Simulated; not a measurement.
# What r²SCAN and CCSD(T) cost for C3H5NSeSi

C3H5NSeSi (SMILES [SiH3]c1c[se]cn1) has 11 atoms, and is taken here as neutral and with spin multiplicity 1. A run at the CCSD(T)/def2-SVP level (131 basis functions) finished in 19 s, on 4 threads of an Arm Neoverse V1. Every run below took under a minute.

Neighbour distances include: C–Se 1.87 to 1.90 Å, Si–C 1.88 Å, C–N 1.29 to 1.39 Å, C–C 1.37 Å. Single points, run with an electronic-structure code. Each run used 4 threads of an Arm Neoverse V1.
- MP2 (def2-TZVPP, 284 functions; 18 frozen orbitals): 8.1 s; energy −2860.85400 hartree, correlation energy −1.07375 hartree
- CCSD(T) (def2-SVP, 131 functions; 18 frozen orbitals): 19 s; energy −2860.14935 hartree, correlation energy −0.96370 hartree

No cost ratio is given, since the runs differ in settings.

Another geometry was used too. Neighbour distances include: C–Se 1.86 to 1.89 Å, Si–C 1.88 Å, C–N 1.27 to 1.36 Å, C–C 1.36 Å. Single point, computed with an electronic-structure code. Settings: def2-SVP (131 functions); no search from other starts. r²SCAN-D4 took 1.9 s on 4 threads of an Arm Neoverse V1. Result: energy −2862.45954 hartree.

The CCSD(T)/def2-SVP run was launched with `dft run input.yaml --threads 4 --pin off --max-ram 7830MiB --events-out events.jsonl --progress --plain --runs-dir runs`.

Each time is the wall time of a single run on a shared host, where other jobs can slow it. The times of the program are those of a development build of December 2026. Unless noted, its times include a search for a lower state from other starts. The results hold for the settings shown, and need not be converged.
